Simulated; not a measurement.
# What r²SCAN and HSE06 cost for MgBSi127

The system is a supercell of composition MgBSi127 with a charge of −1 per cell. A run at the HSE06 level (129 atoms, 1×1×1 shifted k mesh) finished in 59 s, on one NVIDIA GB200 GPU and 8 threads of an Arm Neoverse V2. Every run below took under five minutes.

Cell: 129 atoms, edges of 15.366 Å, angles of 60°, 19.89 Å³ per atom. Single points with forces, populations and analysis of states, computed with an electronic-structure code. Settings: a 1×1×1 shifted k mesh; no spin polarisation; symmetry off. Hardware for each run: one NVIDIA GB200 GPU and 8 threads of an Arm Neoverse V2.
- r²SCAN (plane waves to 500 eV with PAW): 9.1 s; gap 0.05 eV, largest force 0.122 eV/Å
- HSE06 (plane waves to 420 eV with PAW): 59 s; largest force 0.110 eV/Å

No cost ratio is given, since the runs differ in settings. At one k point in this cell, the results of HSE06 may be off.

The HSE06 run was launched with `dft run in.yaml --threads 8 --pin off --max-ram 118750MiB --runs-dir r --events-out ev --progress --plain --backend cuda --devices 0, --max-vram 170GiB`.

Times are wall-clock times, each measured once on a shared host, where other jobs can slow it. Other jobs may have used the GPU too. The program was a development build of December 2026, and later builds may differ in speed. Gaps lie between the cell's highest filled and lowest empty level on the k mesh. The results hold for the settings shown, and need not be converged.
